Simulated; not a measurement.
# What HF and r²SCAN cost for CH2FSi

CH2FSi has 5 atoms, and is taken here with a charge of +1 and with spin multiplicity 1. A run at the r²SCAN-D4/def2-SVP level (56 basis functions) took 2.0 s, on 1 thread of an Intel Xeon at 2.5 GHz (Skylake/Cascade Lake). Every run below took under ten seconds.

Neighbour distances: Si–C 1.93 Å, C–F 1.37 Å, C–H 1.11 Å. Single points, computed with an electronic-structure code. Each one ran with 1 thread of an Intel Xeon at 2.5 GHz (Skylake/Cascade Lake).
- r²SCAN-D4 (def2-SVP, 56 functions; no search from other starts): 2.0 s; energy −427.94408 hartree
- HF (STO-3G, 21 functions): 0.25 s; energy −421.95091 hartree

No ratio is drawn from the two times, since the runs differ in settings.

The r²SCAN-D4/def2-SVP run was launched with `dft run input.yaml --threads 1 --pin off --max-ram 2610MiB --events-out events.jsonl --progress --plain --runs-dir runs`.

Each time is the wall time of a single run on a host shared with other jobs, which makes it rough. The times of the program are those of a development build of December 2026. Unless noted, its times include a search for a lower state from other starts. The results hold for the settings shown, and need not be converged.
